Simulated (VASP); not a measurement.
# What LDA and r²SCAN cost for ReN5O6

The system is a periodic cell of composition ReN5O6. A run at the r²SCAN level (12 atoms, 5×5×5 k mesh) finished in 11 min in VASP, with 1 MPI rank on an Intel Xeon (Emerald Rapids).

Cell: 12 atoms, space group P1, edges of 4.887, 4.887 and 4.869 Å, angles of 80°, 80° and 119.7°, 7.90 Å³ per atom. Single point with forces, stress and fields on a grid, computed with VASP 6.6.1. Settings: plane waves to 520 eV with PAW (N, O, Re); a 4×4×3 k mesh; no spin polarisation. LDA took 2.5 min with 1 MPI rank on an AMD EPYC (Zen 5). Result: no gap, pressure 29.8 GPa, largest force 5.053 eV/Å.

The forces show that the atoms are well away from equilibrium.

Another cell: 12 atoms, space group C2/m, edges of 4.775, 4.775 and 4.757 Å, angles of 80°, 80° and 119.7°, 7.36 Å³ per atom. Single point with forces and stress, run with VASP 6.6.1. Settings: plane waves to 660 eV with PAW (N, O, Re); a 5×5×5 k mesh; no spin polarisation. r²SCAN took 11 min with 1 MPI rank on an Intel Xeon (Emerald Rapids). Result: no gap, pressure 75.4 GPa, largest force 6.409 eV/Å.

The forces show that the atoms are well away from equilibrium. The time of r²SCAN includes a first step with PBE, which took 3.5 min.

Each step of the r²SCAN run was launched with `mpirun -np 1 vasp_std > vasp.out`.

Each time is the wall time of a single run on a host shared with other jobs, which makes it rough. The 4×4×3 mesh is coarse, and a denser one would cost more. Results belong to these settings; their convergence is not shown here.
